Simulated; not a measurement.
# C3H8N2 at 3 levels of theory: results, times and hardware

C3H8N2 (SMILES CC(C)=NN) has 13 atoms, and is taken here as neutral and with spin multiplicity 1. A run at the CCSD(T)/def2-SVP level (110 basis functions) finished in 13 s, on 2 threads of an Arm Neoverse V1.

Neighbour distances include: N–N 1.36 Å, C–N 1.29 Å, C–C 1.50 to 1.51 Å, N–H 1.02 Å. Single points, run with an electronic-structure code. Hardware for each run: 2 threads of an Arm Neoverse V1.
- MP2 (def2-TZVPP, 267 functions; 5 frozen orbitals): 7.2 s; energy −228.13672 hartree, correlation energy −0.93421 hartree
- CCSD(T) (def2-SVP, 110 functions; 5 frozen orbitals): 13 s; energy −227.78471 hartree, correlation energy −0.84030 hartree

No cost ratio is given, since the runs differ in settings.

Another geometry was used too. Neighbour distances include: N–N 1.36 Å, C–N 1.27 Å, C–C 1.50 to 1.51 Å, N–H 1.01 to 1.02 Å. Single point, run with an electronic-structure code. Settings: def2-SVP (110 functions); no search from other starts. r²SCAN-D4 took 2.0 s on 2 threads of an Arm Neoverse V1. Result: energy −228.29388 hartree.

The CCSD(T)/def2-SVP run was launched with `dft run input.yaml --threads 2 --pin off --max-ram 4350MiB --events-out events.jsonl --progress --plain --runs-dir runs`.

Times are wall-clock times, each measured once on a host shared with other jobs, which makes it rough. The program was a development build of December 2026, and later builds may differ in speed. Unless noted, its times include a search for a lower state from other starts. Results belong to these settings; their convergence is not shown here.
